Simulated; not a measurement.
# CH2OSe at 6 levels of theory: results, times and hardware

CH2OSe has 5 atoms, and is taken here as neutral and with spin multiplicity 1. A run at the CCSD(T)/def2-TZVPP level (138 basis functions) needed 23 s, on 2 threads of an Arm Neoverse V2.

Neighbour distances: Se–O 2.00 Å, C–O 1.32 Å, O–H 0.98 Å, C–H 1.11 Å. Single points, run with an electronic-structure code. Settings: def2-TZVPP (138 functions). Each one ran with 2 threads of an Arm Neoverse V2.

| Method | Energy (hartree) | Correlation energy (hartree) | HOMO–LUMO gap (eV) | Wall time | Notes |
| --- | --- | --- | --- | --- | --- |
| PBE-D4 | −2515.44409 | – | – | 1.9 s |  |
| r²SCAN-D4 | −2515.84968 | – | – | 2.9 s |  |
| B3LYP-D4 | −2515.97470 | – | – | 1.6 s |  |
| PBE0-D4 | −2515.51396 | – | 3.36 | 1.5 s |  |
| ωB97M-V | −2515.76068 | – | – | 6.0 s |  |
| CCSD(T) | −2514.28186 | −0.68166 | – | 23 s | 11 frozen orbitals |

On like hardware and at like settings, r²SCAN-D4 took about 1.5 times as long as PBE-D4, ωB97M-V about 3.2 times and CCSD(T) about 12 times.

The CCSD(T) run was launched with `dft run in.yaml --threads 2 --pin off --events-out ev --progress --plain --max-ram 4352MiB`.

Each time is the wall time of a single run on a shared host, where other jobs can slow it. The program was a development build of December 2026, and later builds may differ in speed. Unless noted, its times include a search for a lower state from other starts. The results hold for the settings shown, and need not be converged.
